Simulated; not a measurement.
# How long does PBE0 take for Ge9H16?

Ge9H16 has 25 atoms, and is taken here as neutral and with spin multiplicity 1. A run at the PBE0-D4/def2-TZVP level (528 basis functions) finished in 7.0 s, on one NVIDIA H100 GPU and 2 threads of an AMD EPYC 7R13 (Zen 3), building on an earlier run.

Neighbour distances: Ge–Ge 2.43 Å, Ge–H 1.54 to 1.55 Å. Single points, run with an electronic-structure code. Settings: def2-TZVP (528 functions); no search from other starts; density fitting; started from an earlier run. Each run used one NVIDIA H100 GPU and 2 threads of an AMD EPYC 7R13 (Zen 3).
- PBE-D4: 9.5 s; energy −18699.96798 hartree, HOMO–LUMO gap 5.11 eV
- r²SCAN-D4 (also forces): 10 s; energy −18702.73295 hartree, HOMO–LUMO gap 5.52 eV, dipole 0.03 D
- PBE0-D4: 7.0 s; energy −18700.47623 hartree, HOMO–LUMO gap 6.80 eV

No ratio to PBE-D4 is drawn for r²SCAN-D4 or PBE0-D4, because of different settings or a start from an earlier run. A busy host probably lengthened the run of PBE-D4.

The PBE0-D4 run was launched with `dft run in.yaml --threads 2 --pin off --events-out ev --progress --plain --max-ram 32768MiB --backend cuda --devices 0, --max-vram 18GiB`.

Each time is the wall time of a single run on a shared host, where other jobs can slow it. Other jobs may have used the GPU too. The times of the program are those of a development build of December 2026. Results belong to these settings; their convergence is not shown here.
